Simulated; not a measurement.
# How long does r²SCAN take for CH2AlKSi?

CH2AlKSi has 6 atoms, and is taken here as neutral and with spin multiplicity 1. A run at the r²SCAN-D4/def2-SVP level (84 basis functions) finished in 1.4 s, on 2 threads of an Intel Xeon Platinum 8581C (Emerald Rapids).

Neighbour distances include: K–Si 3.44 Å, K–Al 3.03 Å, K–C 2.70 Å, Si–C 1.77 Å. Single points, computed with an electronic-structure code. Each one ran with 2 threads of an Intel Xeon Platinum 8581C (Emerald Rapids).

| Method | Basis | Energy (hartree) | Wall time | Notes |
| --- | --- | --- | --- | --- |
| r²SCAN-D4 | def2-SVP (84 functions) | −1170.63488 | 1.4 s | no search from other starts |
| HF | STO-3G (38 functions) | −1156.01488 | 0.16 s |  |

No ratio is drawn from the two times, since the runs differ in settings.

The r²SCAN-D4/def2-SVP run was launched with `dft run input.yaml --threads 2 --pin off --max-ram 4350MiB --events-out events.jsonl --progress --plain --runs-dir runs`.

Each time is the wall time of a single run on a host shared with other jobs, which makes it rough. The program was a development build of December 2026, and later builds may differ in speed. Unless noted, its times include a search for a lower state from other starts. Results belong to these settings; their convergence is not shown here.
